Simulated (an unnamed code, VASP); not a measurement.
# SrSnTe3: results and run times by method

The system is a crystal of composition SrSnTe3. A relaxation of cell and atoms at the r²SCAN+rVV10 level (10 atoms, 4×4×4 k mesh) finished in 3.3 min in the unnamed code, on 4 threads of an Arm Neoverse V2.

Starting cell: 10 atoms, space group R3c, edges of 8.023 Å, angles of 58.8°, 35.52 Å³ per atom. Relaxation of cell and atoms, run with the unnamed code. Settings: plane waves to 500 eV with PAW; a 4×4×4 k mesh; no spin polarisation. r²SCAN+rVV10 took 3.3 min on 4 threads of an Arm Neoverse V2. Result: relaxed volume 36.28 Å³/atom, gap 0.55 eV.

The cell is the same as at the start above. Single point with forces, stress and fields on a grid, computed with VASP 6.6.1. Settings: plane waves to 500 eV with PAW (Sn_d, Sr_sv, Te); a 4×4×4 k mesh; no spin polarisation; PBEsol. Result: gap 0.48 eV, pressure 0.1 GPa, largest force 0.015 eV/Å.

The r²SCAN+rVV10 run was launched with `dft run input.yaml --threads 4 --pin off --max-ram 4608MiB --backend cpu --events-out ev --progress --plain --runs-dir out`.

Each time is the wall time of a single run on a shared host, where other jobs can slow it. The unnamed code was a development build of December 2026, and later builds may differ in speed. Gaps are read on the k mesh, which can miss the band edges. Results belong to these settings; their convergence is not shown here.
